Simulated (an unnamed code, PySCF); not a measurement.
# Timings for InSiH3OF2: PBE, CCSD(T) and more

InSiH3OF2 (SMILES [F][In]([F])[O][SiH3]) has 8 atoms, and is taken here as neutral and with spin multiplicity 1. A run at the CCSD(T)/def2-TZVPP level (227 basis functions) took 3.0 min in the unnamed code, on 4 threads of an Arm Neoverse V2.

Neighbour distances: In–F 1.92 to 1.93 Å, In–O 1.94 Å, Si–O 1.64 Å, Si–H 1.48 to 1.49 Å. Single points, run with the unnamed code. Settings: core potential. Hardware for each run: 4 threads of an Arm Neoverse V2.

| Method | Basis | Energy (hartree) | Correlation energy (hartree) | HOMO–LUMO gap (eV) | Dipole (D) | Wall time | Notes |
| --- | --- | --- | --- | --- | --- | --- | --- |
| LDA | def2-TZVPP (227 functions) | −753.27475 | – | 3.37 | – | 1.1 s |  |
| BLYP-D4 | def2-TZVPP (227 functions) | −756.52369 | – | 3.55 | – | 1.8 s |  |
| B97M-V | def2-TZVPP (227 functions) | −756.41388 | – | 4.12 | – | 7.5 s |  |
| r²SCAN-D4 | def2-TZVPP (227 functions) | −756.50994 | – | 4.20 | 1.37 | 4.0 s | also forces |
| HSE06-D4 | def2-TZVPP (227 functions) | −756.16673 | – | 5.23 | – | 2.8 s |  |
| PBE0-D4 | def2-TZVPP (227 functions) | −756.18630 | – | 6.01 | – | 2.6 s |  |
| ωB97X-V | def2-TZVPP (227 functions) | −756.42316 | – | 10.61 | – | 6.5 s |  |
| B2PLYP | def2-TZVPP (227 functions) | −756.09976 | – | – | – | 4.5 s | 12 frozen orbitals |
| MP2 | def2-QZVPP (413 functions) | −755.31416 | −1.40840 | – | – | 14 s | 12 frozen orbitals |
| RPA@PBE | def2-TZVPP (227 functions) | −755.52392 | −1.73634 | – | – | 5.5 s | 12 frozen orbitals |
| CCSD(T) | def2-TZVPP (227 functions) | −755.06570 | −1.18571 | – | – | 3.0 min | 12 frozen orbitals |

At the same numerical settings on the same kind of machine, B2PLYP/def2-TZVPP took about 4.1 times as long as LDA/def2-TZVPP, RPA@PBE/def2-TZVPP about 5.0 times and CCSD(T)/def2-TZVPP about 160 times. No ratio to LDA/def2-TZVPP is drawn for r²SCAN-D4/def2-TZVPP or MP2/def2-QZVPP, since the runs differ in settings.

Neighbour distances: In–F 1.92 to 1.93 Å, In–O 1.94 Å, Si–O 1.64 Å, Si–H 1.48 to 1.49 Å. Single points, computed with PySCF 2.14.0. Settings: density fitting; core potential. Each run used 2 threads of an AMD EPYC 7R43 (Zen 3).

| Method | Basis | Energy (hartree) | Correlation energy (hartree) | HOMO–LUMO gap (eV) | Dipole (D) | Notes |
| --- | --- | --- | --- | --- | --- | --- |
| PBE-D4 | def2-TZVPP (227 functions) | −756.16480 | – | 3.62 | 1.35 |  |
| r²SCAN-D4 | def2-TZVPP (227 functions) | −756.51008 | – | 4.20 | 1.37 |  |
| B3LYP-D4 | def2-TZVPP (227 functions) | −756.68058 | – | 5.44 | 1.46 |  |
| PBE-QIDH | def2-TZVPP (227 functions) | −755.86492 | – | – | – | 12 frozen orbitals |
| MP2 | def2-TZVPP (227 functions) | −755.02004 | −1.14025 | – | – | 12 frozen orbitals |
| CCSD(T) | def2-SVP (101 functions) | −754.18994 | −0.78470 | – | – | 12 frozen orbitals |

The CCSD(T)/def2-TZVPP run was launched with `dft run in.yaml --threads 4 --pin off --events-out ev --progress --plain --max-ram 10444MiB`.

Each time is the wall time of a single run on a shared host, where other jobs can slow it. The unnamed code was a development build of December 2026, and later builds may differ in speed. Unless noted, its times include a search for a lower state from other starts. The results hold for the settings shown, and need not be converged.
